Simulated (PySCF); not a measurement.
# How long does B3LYP take for C12H12Lu?

C12H12Lu has 25 atoms, and is taken here with a charge of +3 and with spin multiplicity 1. A run at the B3LYP level (261 basis functions) needed 50 s in PySCF, on 8 threads of an Arm Neoverse V2, building on an earlier run.

Neighbour distances: Lu–C 2.70 to 2.71 Å, C–C 1.42 Å, C–H 1.10 to 1.11 Å. Single points with forces, run with PySCF 2.14.0. Settings: Lu lcecp-1-SVP with ECP60, C def2-SVP, H def2-SVP (261 functions); density fitting; 14 f electrons in the core, outside the multiplicity; started from an earlier run. Each one ran with 8 threads of an Arm Neoverse V2.
- r²SCAN: 56 s; energy −502.83585 hartree, HOMO–LUMO gap 3.87 eV
- B3LYP: 50 s; energy −503.10821 hartree, HOMO–LUMO gap 4.87 eV
- PBE0: 50 s; energy −502.53790 hartree, HOMO–LUMO gap 5.37 eV
- ωB97X: 55 s; energy −502.96952 hartree, HOMO–LUMO gap 9.53 eV

No ratio to r²SCAN is drawn for B3LYP, PBE0 or ωB97X, because of a start from an earlier run.

The B3LYP run was launched with `OMP_NUM_THREADS=8 python run.py`.

Each time is the wall time of a single run on a host shared with other jobs, which makes it rough. Results belong to these settings; their convergence is not shown here.
